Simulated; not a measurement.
# SnSi2H7: results and run times by method

SnSi2H7 (SMILES [SiH3][SiH2][SnH2]) has 10 atoms, and is taken here as neutral and with spin multiplicity 2. A run at the CCSD(T)/def2-SVP level (97 basis functions) took 22 s, on 2 threads of an Arm Neoverse V2. Every run below took under a minute.

Neighbour distances: Sn–Si 2.58 Å, Si–Si 2.35 Å, Sn–H 1.73 Å, Si–H 1.49 to 1.50 Å. Single points, computed with an electronic-structure code. Settings: unrestricted; core potential. Each run used 2 threads of an Arm Neoverse V2.
- PBE0 (def2-TZVPD, 205 functions; also forces): 14 s; energy −797.22182 hartree, dipole 0.43 D
- MP2 (def2-TZVPP, 232 functions; 14 frozen orbitals): 9.0 s; energy −795.84905 hartree, correlation energy −0.57093 hartree
- CCSD(T) (def2-SVP, 97 functions; 14 frozen orbitals): 22 s; energy −795.44435 hartree, correlation energy −0.37999 hartree

No ratio to PBE0/def2-TZVPD is drawn for MP2/def2-TZVPP or CCSD(T)/def2-SVP, since the runs differ in settings.

Another geometry was used too. Neighbour distances: Sn–Si 2.64 Å, Si–Si 2.33 Å, Sn–H 1.78 Å, Si–H 1.46 to 1.47 Å. Single point, computed with an electronic-structure code. Settings: def2-SVP (97 functions); unrestricted; no search from other starts; core potential. r²SCAN-D4 took 3.9 s on 2 threads of an Arm Neoverse V2. Result: energy −797.26630 hartree.

The CCSD(T)/def2-SVP run was launched with `dft run input.yaml --threads 2 --pin off --max-ram 4350MiB --events-out events.jsonl --progress --plain --runs-dir runs`.

Each time is the wall time of a single run on a host shared with other jobs, which makes it rough. The program was a development build of December 2026, and later builds may differ in speed. Unless noted, its times include a search for a lower state from other starts. The results hold for the settings shown, and need not be converged.
